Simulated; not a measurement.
# What MP2 and CCSD(T) cost for C2HInLiO

C2HInLiO (SMILES [In][CH][C]1[Li][O]1) has 6 atoms, and is taken here as neutral and with spin multiplicity 2. A run at the CCSD(T)/def2-SVP level (82 basis functions) took 80 s, on 1 thread of an Intel Xeon at 2.5 GHz (Skylake/Cascade Lake). Every run below took under five minutes.

Neighbour distances include: In–C 2.22 Å, C–O 1.27 Å, C–C 1.34 Å, Li–O 1.74 Å. Single points, computed with an electronic-structure code. Settings: unrestricted; core potential. Each one ran with 1 thread of an Intel Xeon at 2.5 GHz (Skylake/Cascade Lake).

| Method | Basis | Energy (hartree) | Correlation energy (hartree) | Wall time | Notes |
| --- | --- | --- | --- | --- | --- |
| MP2 | def2-TZVPP (176 functions) | −348.71631 | −0.84430 | 70 s | 7 frozen orbitals |
| CCSD(T) | def2-SVP (82 functions) | −348.23517 | −0.55337 | 80 s | 7 frozen orbitals |

No ratio is drawn from the two times, since the runs differ in settings.

The CCSD(T)/def2-SVP run was launched with `dft run input.yaml --threads 1 --pin off --max-ram 2610MiB --events-out events.jsonl --progress --plain --runs-dir runs`.

Times are wall-clock times, each measured once on a shared host, where other jobs can slow it. The times of the program are those of a development build of December 2026. Unless noted, its times include a search for a lower state from other starts. Results belong to these settings; their convergence is not shown here.
